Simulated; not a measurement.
# C2O3: results and run times by method

C2O3 (SMILES O1C23OC12O3) has 5 atoms, and is taken here as neutral and with spin multiplicity 1. A run at the r²SCAN-D4/def2-SVP level (70 basis functions) needed 2.5 s, on 1 thread of an Intel Xeon at 2.5 GHz (Skylake/Cascade Lake).

Neighbour distances: C–O 1.40 Å, C–C 1.47 Å. Single points, run with an electronic-structure code. Each one ran with 1 thread of an Intel Xeon at 2.5 GHz (Skylake/Cascade Lake).

| Method | Basis | Energy (hartree) | Wall time | Notes |
| --- | --- | --- | --- | --- |
| r²SCAN-D4 | def2-SVP (70 functions) | −301.25940 | 2.5 s | no search from other starts |
| HF | STO-3G (25 functions) | −296.08871 | 0.25 s |  |

No cost ratio is given, since the runs differ in settings.

The r²SCAN-D4/def2-SVP run was launched with `dft run input.yaml --threads 1 --pin off --max-ram 2610MiB --events-out events.jsonl --progress --plain --runs-dir runs`.

Times are wall-clock times, each measured once on a shared host, where other jobs can slow it. The times of the program are those of a development build of December 2026. Unless noted, its times include a search for a lower state from other starts. The results hold for the settings shown, and need not be converged.
